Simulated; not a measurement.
# CH3Al2FO2: results and run times by method

CH3Al2FO2 has 9 atoms, and is taken here as neutral and with spin multiplicity 1. A run at the CCSD(T)/def2-TZVPP level (250 basis functions) needed 3.0 min, on 4 threads of an Arm Neoverse V1. Every run below took under five minutes.

Neighbour distances include: Al–Al 2.51 Å, Al–F 1.64 Å, Al–O 1.72 to 1.74 Å, Al–C 2.06 Å. Single points, computed with an electronic-structure code. Each one ran with 4 threads of an Arm Neoverse V1.

| Method | Basis | Energy (hartree) | Correlation energy (hartree) | HOMO–LUMO gap (eV) | Dipole (D) | Wall time | Notes |
| --- | --- | --- | --- | --- | --- | --- | --- |
| LDA | def2-TZVPP (250 functions) | −771.16604 | – | 3.26 | – | 1.5 s |  |
| BLYP-D4 | def2-TZVPP (250 functions) | −775.29557 | – | 3.30 | – | 2.4 s |  |
| B97M-V | def2-TZVPP (250 functions) | −775.12599 | – | 3.74 | – | 11 s |  |
| r²SCAN-D4 | def2-TZVPP (250 functions) | −775.13639 | – | 3.76 | 2.20 | 5.5 s | also forces |
| HSE06-D4 | def2-TZVPP (250 functions) | −774.76600 | – | 4.44 | – | 4.2 s |  |
| LC-ωPBE | def2-TZVPP (250 functions) | −774.97501 | – | 9.76 | – | 3.1 s |  |
| PBE0-D4 | def2-TZVPP (250 functions) | −774.79088 | – | 5.21 | – | 3.6 s |  |
| PBE-QIDH | def2-TZVPP (250 functions) | −774.57054 | – | – | – | 7.0 s | 14 frozen orbitals |
| MP2 | def2-QZVPP (458 functions) | −774.01174 | −1.13021 | – | – | 32 s | 14 frozen orbitals |
| RPA@PBE | def2-TZVPP (250 functions) | −774.39735 | −1.63024 | – | – | 7.0 s | 14 frozen orbitals |
| CCSD(T) | def2-TZVPP (250 functions) | −773.95540 | −1.10249 | – | – | 3.0 min | 14 frozen orbitals |

With matching settings and hardware, PBE-QIDH/def2-TZVPP took about 4.6 times as long as LDA/def2-TZVPP, RPA@PBE/def2-TZVPP about 4.6 times and CCSD(T)/def2-TZVPP about 120 times. No ratio to LDA/def2-TZVPP is drawn for r²SCAN-D4/def2-TZVPP or MP2/def2-QZVPP, since the runs differ in settings.

Times are wall-clock times, each measured once on a host shared with other jobs, which makes it rough. The program was a development build of December 2026, and later builds may differ in speed. Unless noted, its times include a search for a lower state from other starts. The results hold for the settings shown, and need not be converged.
